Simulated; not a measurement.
# Timings for CH4FInSi: PBEsol and ωB97

CH4FInSi has 8 atoms, and is taken here with a charge of −1 and with spin multiplicity 2. A run at the ωB97/def2-TZVPD level (212 basis functions) finished in 44 s, on 2 threads of an Arm Neoverse V1. Every run below took under a minute.

Neighbour distances include: In–Si 2.51 Å, In–C 2.23 Å, Si–C 1.88 Å, C–F 1.38 Å. Single point, run with an electronic-structure code. Settings: def2-TZVPD (212 functions); unrestricted; core potential. ωB97 took 44 s on 2 threads of an Arm Neoverse V1. Result: energy −619.97363 hartree.

Another geometry was used too. Neighbour distances include: In–Si 2.41 Å, In–C 2.14 Å, Si–C 1.81 Å, C–F 1.32 Å. The geometry need not be a minimum. Single point, run with an electronic-structure code. Settings: def2-SVPD (131 functions); unrestricted; core potential. PBEsol took 5.5 s on 2 threads of an Arm Neoverse V1. Result: energy −618.18123 hartree.

The ωB97/def2-TZVPD run was launched with `dft run in.yaml --threads 2 --pin off --events-out ev --progress --plain --max-ram 4352MiB`.

Each time is the wall time of a single run on a host shared with other jobs, which makes it rough. The times of the program are those of a development build of December 2026. Unless noted, its times include a search for a lower state from other starts. The results hold for the settings shown, and need not be converged.
